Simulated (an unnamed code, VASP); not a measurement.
# Zn3InN4 at 2 levels of theory: results, times and hardware

The system is a crystal of composition Zn3InN4. A relaxation of cell and atoms at the r²SCAN level (8 atoms, 12×12×4 k mesh) took 2.9 min in the unnamed code, on 2 threads of a virtual AMD Turin (Zen 5).

Starting cell: 8 atoms, space group P3m1, edges of 3.267, 3.267 and 10.719 Å, angles of 90°, 90° and 120°, 12.38 Å³ per atom. Relaxation of cell and atoms, run with the unnamed code. Settings: plane waves to 500 eV with PAW; a 12×12×4 k mesh; no spin polarisation. r²SCAN took 2.9 min on 2 threads of a virtual AMD Turin (Zen 5). Result: relaxed volume 12.67 Å³/atom, no gap.

Starting cell: 8 atoms, space group P3m1, edges of 3.264, 3.264 and 10.713 Å, angles of 90°, 90° and 120°, 12.36 Å³ per atom. Relaxation of cell and atoms, computed with VASP 6.6.1. Settings: plane waves to 600 eV with PAW (In_d, N, Zn); a 12×12×4 k mesh; no spin polarisation. PBEsol result: relaxed volume 12.59 Å³/atom, no gap.

The r²SCAN run was launched with `dft run input.yaml --threads 2 --pin off --max-ram 5120MiB --backend cpu --events-out ev --progress --plain --runs-dir out`.

Times are wall-clock times, each measured once on a shared host, where other jobs can slow it. The times of the unnamed code are those of a development build of December 2026. The results hold for the settings shown, and need not be converged.
